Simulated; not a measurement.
# B2SiH4: results and run times by method

B2SiH4 (SMILES BB[SiH]) has 7 atoms, and is taken here as neutral and with spin multiplicity 3, which need not be its ground state. A run at the r²SCAN-D4/def2-SVP level (66 basis functions) needed 1.6 s, on 2 threads of an Arm Neoverse V1. Every run below took under ten seconds.

Neighbour distances: B–Si 1.89 Å, B–B 1.63 Å, Si–H 1.48 Å, B–H 1.18 Å. Single points, run with an electronic-structure code. Settings: unrestricted. Each run used 2 threads of an Arm Neoverse V1.

| Method | Basis | Energy (hartree) | Wall time | Notes |
| --- | --- | --- | --- | --- |
| r²SCAN-D4 | def2-SVP (66 functions) | −341.24673 | 1.6 s | no search from other starts |
| HF | STO-3G (23 functions) | −336.52317 | 0.10 s |  |

No ratio is drawn from the two times, since the runs differ in settings.

The r²SCAN-D4/def2-SVP run was launched with `dft run input.yaml --threads 2 --pin off --max-ram 4350MiB --events-out events.jsonl --progress --plain --runs-dir runs`.

Times are wall-clock times, each measured once on a shared host, where other jobs can slow it. The times of the program are those of a development build of December 2026. Unless noted, its times include a search for a lower state from other starts. Results belong to these settings; their convergence is not shown here.
